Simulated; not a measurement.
# How long does PBE0 take for ScAlN2?

ScAlN2 has 4 atoms, and is taken here with a charge of +1 and with spin multiplicity 2. A run at the PBE0-D4/def2-TZVP level (144 basis functions) finished in 6.5 s, on 4 threads of an Arm Neoverse V2, building on an earlier run. Every run below took under a minute.

Neighbour distances: Sc–Al 2.43 Å, Sc–N 1.90 Å, Al–N 1.75 Å. Single points, run with an electronic-structure code. Settings: def2-TZVP (144 functions); unrestricted; no search from other starts; started from an earlier run. Each one ran with 4 threads of an Arm Neoverse V2.

| Method | Energy (hartree) | Wall time |
| --- | --- | --- |
| PBE-D4 | −1111.91025 | 2.6 s |
| r²SCAN-D4 | −1112.25989 | 12 s |
| PBE0-D4 | −1111.93300 | 6.5 s |

No ratio to PBE-D4 is drawn for r²SCAN-D4 or PBE0-D4, because of a start from an earlier run.

The PBE0-D4 run was launched with `dft run in.yaml --threads 4 --pin off --events-out ev --progress --plain --max-ram 3916MiB`.

Each time is the wall time of a single run on a shared host, where other jobs can slow it. The times of the program are those of a development build of December 2026. Results belong to these settings; their convergence is not shown here.
